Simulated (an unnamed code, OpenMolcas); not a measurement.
CBrO: results and run times by method

CBrO has 3 atoms, and is taken here with a charge of +2 and with spin multiplicity 2.

Neighbour distances: C–Br 1.71 Å, C–O 1.12 Å. Single points, run with the unnamed code. Settings: STO-3G (28 functions); unrestricted. Hardware for each run: 1 thread of an Arm Neoverse V1.

Method    Energy (hartree)  Correlation energy (hartree)  Wall time  Notes
PBE       −2656.25004       –                             12 s
revPBE    −2656.56172       –                             12 s
r²SCAN    −2656.84582       –                             78 s
HF        −2654.96217       –                             6.9 s
B3LYP     −2656.77454       –                             12 s
HSE06     −2656.46503       –                             19 s
PBE0      −2656.46864       –                             11 s
B2PLYP    −2656.36141       –                             51 s       11 frozen orbitals
MP2       −2655.10279       −0.14062                      6.3 s      11 frozen orbitals
RPA@PBE   −2655.20694       −0.27546                      16 s       11 frozen orbitals
CCSD(T)   −2655.13784       −0.17567                      6.3 s      11 frozen orbitals
CCSDT     −2655.13894       −0.17677                      11 s       11 frozen orbitals
CCSDT(Q)  −2655.14008       −0.17791                      16 s       11 frozen orbitals
full CI   −2655.14027       –                             2.0 min    11 frozen orbitals

No ratio to PBE is drawn for the higher levels, because of different settings or searches for a lower state. ⟨S²⟩ of the unrestricted determinant reaches 0.97, against 0.75 for a pure spin state. CCSDT(Q) lies 2.24 millihartree below CCSD(T).

The geometry is the same as above. Single points, run with OpenMolcas 26.06. Settings: def2-TZVP (110 functions); unrestricted. Each one ran with 1 thread of an Arm Neoverse V1.

Method  Energy (hartree)
PBE     −2685.94100
r²SCAN  −2686.36424
HF      −2684.15718
B3LYP   −2686.46090

⟨S²⟩ of the unrestricted determinant reaches 0.93, against 0.75 for a pure spin state.

The B3LYP/def2-TZVP run was launched with:
    pymolcas mol.inp > mol.log

Each time is the wall time of a single run on a host shared with other jobs, which makes it rough. The unnamed code was a development build of December 2026, and later builds may differ in speed. Unless noted, its times include a search for a lower state from other starts. Results belong to these settings; their convergence is not shown here.
